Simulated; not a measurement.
# The cost of calculations on C7H14O2

C7H14O2 (SMILES CCOC(=O)CC(C)C) has 23 atoms, and is taken here as neutral and with spin multiplicity 1. A run at the MP2/cc-pVTZ level (457 basis functions) needed 49 s, on 4 threads of an Intel Xeon at 2.5 GHz (Skylake/Cascade Lake).

Neighbour distances: C–O 1.21 to 1.44 Å, C–C 1.51 to 1.53 Å, C–H 1.09 to 1.10 Å. Single points, run with an electronic-structure code. Each one ran with 4 threads of an Intel Xeon at 2.5 GHz (Skylake/Cascade Lake).

| Method | Basis | Energy (hartree) | Dipole (D) | Wall time | Notes |
| --- | --- | --- | --- | --- | --- |
| PBE-D4 | def2-TZVPP | −425.29095 | 1.70 | 19 s | also forces |
| r²SCAN-D4 | def2-TZVPP | −425.57725 | 1.74 | 31 s | also forces |
| B3LYP-D4 | def2-TZVPP | −425.85602 | 1.73 | 38 s | also forces |
| PBE0-D4 | def2-TZVPP | −425.33170 | 1.73 | 42 s | also forces |
| ωB97M-V | def2-TZVPP | −425.62434 | 1.72 | 75 s | also forces |
| B2PLYP | def2-TZVPP | −425.45664 | – | 66 s |  |
| MP2 | cc-pVTZ (457 functions) | −424.80461 | – | 49 s |  |

At the same numerical settings on the same kind of machine, r²SCAN-D4/def2-TZVPP took about 1.6 times as long as PBE-D4/def2-TZVPP, and ωB97M-V/def2-TZVPP about 3.9 times. No ratio to PBE-D4/def2-TZVPP is drawn for B2PLYP/def2-TZVPP or MP2/cc-pVTZ, since the runs differ in settings.

The MP2/cc-pVTZ run was launched with `dft run input.yaml --threads 4 --pin off --max-ram 11264MiB --backend cpu --events-out ev --progress --plain --runs-dir out`.

Each time is the wall time of a single run on a shared host, where other jobs can slow it. The program was a development build of December 2026, and later builds may differ in speed. Unless noted, its times include a search for a lower state from other starts. The results hold for the settings shown, and need not be converged.
